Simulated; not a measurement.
# Timings for AlBH2OCl2: BLYP, CCSD(T) and more

AlBH2OCl2 (SMILES B[O][Al]([Cl])[Cl]) has 7 atoms, and is taken here as neutral and with spin multiplicity 1. A run at the CCSD(T)/def2-TZVPP level (216 basis functions) took 1.8 min, on 2 threads of an Arm Neoverse V1. Every run below took under five minutes.

Neighbour distances: Al–Cl 2.07 Å, Al–O 1.66 Å, B–O 1.34 Å, B–H 1.20 Å. Single points, computed with an electronic-structure code. Hardware for each run: 2 threads of an Arm Neoverse V1.

| Method | Basis | Energy (hartree) | Correlation energy (hartree) | HOMO–LUMO gap (eV) | Dipole (D) | Wall time | Notes |
| --- | --- | --- | --- | --- | --- | --- | --- |
| BLYP-D4 | def2-TZVPP (216 functions) | −1264.40139 | – | 5.01 | – | 2.9 s |  |
| revPBE-D4 | def2-TZVPP (216 functions) | −1264.16535 | – | 5.11 | – | 2.9 s |  |
| B97M-V | def2-TZVPP (216 functions) | −1264.10924 | – | 5.64 | – | 13 s |  |
| r²SCAN-D4 | def2-TZVPP (216 functions) | −1264.27811 | – | 5.79 | 0.10 | 7.0 s | also forces |
| HSE06-D4 | def2-TZVPP (216 functions) | −1263.85703 | – | 6.54 | – | 4.8 s |  |
| PBE0-D4 | def2-TZVPP (216 functions) | −1263.88386 | – | 7.32 | – | 4.6 s |  |
| ωB97X-V | def2-TZVPP (216 functions) | −1264.20837 | – | 11.83 | – | 12 s |  |
| PBE-QIDH | def2-TZVPP (216 functions) | −1263.61606 | – | – | – | 7.5 s | 17 frozen orbitals |
| MP2 | def2-QZVPP (384 functions) | −1262.84017 | −0.84260 | – | – | 20 s | 17 frozen orbitals |
| RPA@PBE | def2-TZVPP (216 functions) | −1263.16720 | −1.26441 | – | – | 6.0 s | 17 frozen orbitals |
| CCSD(T) | def2-TZVPP (216 functions) | −1262.80919 | −0.84939 | – | – | 1.8 min | 17 frozen orbitals |

At the same numerical settings on the same kind of machine, PBE-QIDH/def2-TZVPP took about 2.6 times as long as BLYP-D4/def2-TZVPP, RPA@PBE/def2-TZVPP about 2.1 times and CCSD(T)/def2-TZVPP about 37 times. No ratio to BLYP-D4/def2-TZVPP is drawn for r²SCAN-D4/def2-TZVPP or MP2/def2-QZVPP, since the runs differ in settings.

The CCSD(T)/def2-TZVPP run was launched with `dft run in.yaml --threads 2 --pin off --events-out ev --progress --plain --max-ram 4352MiB`.

Each time is the wall time of a single run on a shared host, where other jobs can slow it. The program was a development build of December 2026, and later builds may differ in speed. Unless noted, its times include a search for a lower state from other starts. Results belong to these settings; their convergence is not shown here.
